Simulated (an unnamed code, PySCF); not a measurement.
# Timings for C2H4Br: PBE, CCSD(T) and more

C2H4Br has 7 atoms, and is taken here with a charge of +1 and with spin multiplicity 1. A run at the CCSD(T)/def2-TZVPP level (166 basis functions) finished in 12 s in the unnamed code, on 2 threads of an Intel Xeon 6975P-C (Granite Rapids).

Neighbour distances: C–Br 1.95 Å, C–C 1.31 Å, Br–H 1.44 Å, C–H 1.08 to 1.09 Å. Single points, run with the unnamed code. Settings: def2-TZVPP (166 functions). Each run used 2 threads of an Intel Xeon 6975P-C (Granite Rapids).

| Method | Energy (hartree) | Correlation energy (hartree) | HOMO–LUMO gap (eV) | Wall time | Notes |
| --- | --- | --- | --- | --- | --- |
| PBE-D4 | −2651.94329 | – | – | 0.85 s |  |
| r²SCAN-D4 | −2652.36753 | – | – | 1.6 s |  |
| B3LYP-D4 | −2652.47131 | – | – | 1.2 s |  |
| PBE0-D4 | −2652.03838 | – | 7.37 | 1.2 s |  |
| ωB97M-V | −2652.24274 | – | – | 3.2 s |  |
| CCSD(T) | −2650.80858 | −0.65178 | – | 12 s | 11 frozen orbitals |

On like hardware and at like settings, ωB97M-V took about 2.0 times as long as r²SCAN-D4, and CCSD(T) about 7.7 times.

Another geometry was used too. Neighbour distances: C–Br 1.95 Å, C–C 1.32 Å, Br–H 1.45 Å, C–H 1.09 to 1.10 Å. Single points, computed with PySCF 2.14.0 (with in-house routines). Settings: def2-TZVP (134 functions); density fitting. Each run used 1 thread of an Intel Xeon 6975P-C (Granite Rapids).

| Method | Energy (hartree) | HOMO–LUMO gap (eV) |
| --- | --- | --- |
| PBE-D3(BJ) | −2651.94276 | 5.08 |
| TPSS-D3(BJ) | −2652.36513 | 5.28 |
| HF | −2650.15395 | 13.69 |
| B3LYP-D3(BJ) | −2652.47148 | 6.78 |

No ratio to PBE-D3(BJ) is drawn for TPSS-D3(BJ) or B3LYP-D3(BJ), because of different settings or a very short run.

The CCSD(T)/def2-TZVPP run was launched with `dft run in.yaml --threads 2 --pin off --events-out ev --progress --plain --max-ram 4352MiB`.

Times are wall-clock times, each measured once on a host shared with other jobs, which makes it rough. The unnamed code was a development build of December 2026, and later builds may differ in speed. Unless noted, its times include a search for a lower state from other starts. The results hold for the settings shown, and need not be converged.
